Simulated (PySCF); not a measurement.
Be4H4Cl4 at 2 levels of theory: results, times and hardware

Be4H4Cl4 has 12 atoms, and is taken here as neutral and with spin multiplicity 1. An NMR calculation at the PBE0/pcSseg-1 level (164 basis functions) finished in 24 s in PySCF, on 1 thread of an Arm Neoverse V1. Every run below took under a minute.

Neighbour distances: Be–Cl 2.18 to 2.19 Å, Be–H 1.33 Å. NMR calculations, run with PySCF 2.14.0 (with in-house routines). Settings: pcSseg-1 (164 functions); density fitting. Each run used 1 thread of an Arm Neoverse V1.

Method  Mean H shielding (ppm)  HOMO–LUMO gap (eV)  Wall time  Notes
KT2     27.19                   5.97                21 s
PBE0    27.32                   8.20                24 s       also field gradients and fields on a grid

No ratio is drawn from the two times, since the runs differ in settings.

Times are wall-clock times, each measured once on a host shared with other jobs, which makes it rough. The results hold for the settings shown, and need not be converged.
